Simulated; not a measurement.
# C4H6N2: results and run times by method

C4H6N2 (SMILES Nc1cc[nH]c1) has 12 atoms, and is taken here as neutral and with spin multiplicity 1. A run at the CCSD(T)/def2-SVP level (114 basis functions) needed 5.4 s, on 2 threads of an Intel Xeon 6975P-C (Granite Rapids). Every run below took under ten seconds.

Neighbour distances: C–N 1.37 to 1.40 Å, C–C 1.39 to 1.43 Å, N–H 1.02 Å, C–H 1.09 to 1.10 Å. Single points, computed with an electronic-structure code. Each run used 2 threads of an Intel Xeon 6975P-C (Granite Rapids).

| Method | Basis | Energy (hartree) | Correlation energy (hartree) | Wall time | Notes |
| --- | --- | --- | --- | --- | --- |
| MP2 | def2-TZVPP (270 functions) | −264.99355 | −1.05940 | 4.8 s | 6 frozen orbitals |
| CCSD(T) | def2-SVP (114 functions) | −264.57604 | −0.93613 | 5.4 s | 6 frozen orbitals |

No ratio is drawn from the two times, since the runs differ in settings.

Another geometry was used too. Neighbour distances: C–N 1.35 to 1.40 Å, C–C 1.37 to 1.41 Å, N–H 1.01 Å, C–H 1.07 Å. Single point, run with an electronic-structure code. Settings: def2-SVP (114 functions); no search from other starts. r²SCAN-D4 took 1.1 s on 2 threads of an Intel Xeon 6975P-C (Granite Rapids). Result: energy −265.17679 hartree.

The CCSD(T)/def2-SVP run was launched with `dft run input.yaml --threads 2 --pin off --max-ram 4350MiB --events-out events.jsonl --progress --plain --runs-dir runs`.

Times are wall-clock times, each measured once on a shared host, where other jobs can slow it. The times of the program are those of a development build of December 2026. Unless noted, its times include a search for a lower state from other starts. The results hold for the settings shown, and need not be converged.
